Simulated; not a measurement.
The cost of calculations on LiBeH

LiBeH has 3 atoms, and is taken here with a charge of +1 and with spin multiplicity 4, which need not be its ground state. A run at the CCSD(T)/def2-QZVPP level (101 basis functions) finished in 4.3 s, on 4 threads of an Arm Neoverse V2. Every run below took under a minute.

Neighbour distances: Li–Be 2.45 Å, Be–H 1.41 Å, Li–H 1.84 Å. Single points, computed with an electronic-structure code. Settings: def2-QZVPP (101 functions); unrestricted.

Method   Energy (hartree)  Correlation energy (hartree)  Wall time  Hardware                    Notes
BLYP     −22.31229         –                             3.7 s      1 thread, Arm Neoverse V2
PBE      −22.27113         –                             3.9 s      1 thread, Arm Neoverse V2
B97M-V   −22.36452         –                             12 s       1 thread, Arm Neoverse V2
r²SCAN   −22.32262         –                             7.5 s      1 thread, Arm Neoverse V2
HF       −22.20753         –                             1.3 s      1 thread, Arm Neoverse V2
B3LYP    −22.33684         –                             3.1 s      1 thread, Arm Neoverse V2
PBE0     −22.28437         –                             3.2 s      1 thread, Arm Neoverse V2
ωB97M-V  −22.29009         –                             11 s       1 thread, Arm Neoverse V2
B2PLYP   −22.28818         –                             3.2 s      1 thread, Arm Neoverse V2   2 frozen orbitals
CCSD(T)  −22.21914         −0.01161                      4.3 s      4 threads, Arm Neoverse V2  2 frozen orbitals

No ratio to PBE is drawn for the higher levels, because of different hardware or searches for a lower state.

The CCSD(T) run was launched with:
    dft run in.yaml --threads 4 --pin off --events-out ev --progress --plain --max-ram 9574MiB

Times are wall-clock times, each measured once on a host shared with other jobs, which makes it rough. The program was a development build of December 2026, and later builds may differ in speed. Unless noted, its times include a search for a lower state from other starts. The results hold for the settings shown, and need not be converged.
